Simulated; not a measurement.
# How long does PBE0 take for C5H5B?

C5H5B (SMILES BC#CCC#C) has 11 atoms, and is taken here as neutral and with spin multiplicity 3, which need not be its ground state. A run at the PBE0/def2-SVPD level (160 basis functions) needed 9.3 s, on 2 threads of an Intel Xeon 6975P-C (Granite Rapids). Every run below took under ten seconds.

Neighbour distances: C–C 1.22 to 1.47 Å, B–C 1.50 Å, C–H 1.08 to 1.12 Å, B–H 1.22 Å. Single point, computed with an electronic-structure code. Settings: def2-SVPD (160 functions); unrestricted. PBE0 took 9.3 s on 2 threads of an Intel Xeon 6975P-C (Granite Rapids). Result: energy −217.67739 hartree.

Another geometry was used too. Neighbour distances: C–C 1.20 to 1.45 Å, B–C 1.49 Å, C–H 1.05 to 1.10 Å, B–H 1.17 Å. Single point, computed with an electronic-structure code. Settings: def2-SVP (109 functions); unrestricted; no search from other starts. r²SCAN-D4 took 1.8 s on 2 threads of an Intel Xeon 6975P-C (Granite Rapids). Result: energy −217.80600 hartree.

The PBE0/def2-SVPD run was launched with `dft run input.yaml --threads 2 --pin off --max-ram 5220MiB --events-out events.jsonl --progress --plain --runs-dir runs`.

Each time is the wall time of a single run on a shared host, where other jobs can slow it. The program was a development build of December 2026, and later builds may differ in speed. Unless noted, its times include a search for a lower state from other starts. The results hold for the settings shown, and need not be converged.
